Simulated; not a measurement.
# Timings for Ba3Zn2As4: PBE, HSE06 and more

The system is a crystal of composition Ba3Zn2As4. A run at the HSE06 level (9 atoms, 4×4×2 k mesh) took 2.4 min, on one NVIDIA H100 GPU and 2 threads of an AMD EPYC 7R13 (Zen 3). Every run below took under five minutes.

Cell: 9 atoms, space group C2/m, edges of 8.766, 8.766 and 7.258 Å, angles of 112.6°, 112.6° and 29.7°, 28.13 Å³ per atom. Single points with forces, stress and bands on a path, run with an electronic-structure code. Settings: no spin polarisation.

| Method | Basis | k mesh | Gap (eV) | Pressure (GPa) | Largest force (eV/Å) | Wall time | Hardware |
| --- | --- | --- | --- | --- | --- | --- | --- |
| PBE | PAW, 420 eV | 6×6×4 | none | 0.7 | 0.156 | 31 s | 2 threads, AMD EPYC 7R13 (Zen 3) |
| r²SCAN | PAW, 500 eV | 6×6×4 | 0.09 | 0.0 | 0.004 | 47 s | 2 threads, AMD EPYC 7R13 (Zen 3) |
| HSE06 | PAW, 420 eV | 4×4×2 | none | 0.1 | 0.115 | 2.4 min | 1 × NVIDIA H100 + 2 threads, AMD EPYC 7R13 (Zen 3) |

No ratio to PBE is drawn for r²SCAN or HSE06, since the runs differ in hardware or settings.

Starting cell: 9 atoms, space group C2/m, edges of 8.752, 8.752 and 7.225 Å, angles of 112.3°, 112.3° and 29.8°, 28.08 Å³ per atom. Relaxations of cell and atoms, run with an electronic-structure code. Settings: no spin polarisation.

| Method | Basis | k mesh | Relaxed volume (Å³/atom) | Gap (eV) | Wall time | Hardware |
| --- | --- | --- | --- | --- | --- | --- |
| PBE | PAW, 420 eV | 6×6×4 | 28.52 | 0.20 | 1.7 min | 2 threads, AMD EPYC 7R13 (Zen 3) |
| r²SCAN | PAW (an earlier set), 500 eV | 5×5×3 | 28.16 | 0.18 | 64 s | 4 threads, AMD EPYC 9R14 (Zen 4) |

No ratio is drawn from the two times, since the runs differ in hardware and settings.

The r²SCAN (relaxation) run was launched with `dft run input.yaml --threads 4 --pin off --max-ram 10240MiB --backend cpu --events-out ev --progress --plain --runs-dir out`.

Times are wall-clock times, each measured once on a host shared with other jobs, which makes it rough. Other jobs may have used the GPU too. The program was a development build of December 2026, and later builds may differ in speed. Gaps are read on the k mesh, which can miss the band edges. The 4×4×2 mesh is coarse, and a denser one would cost more. The results hold for the settings shown, and need not be converged.
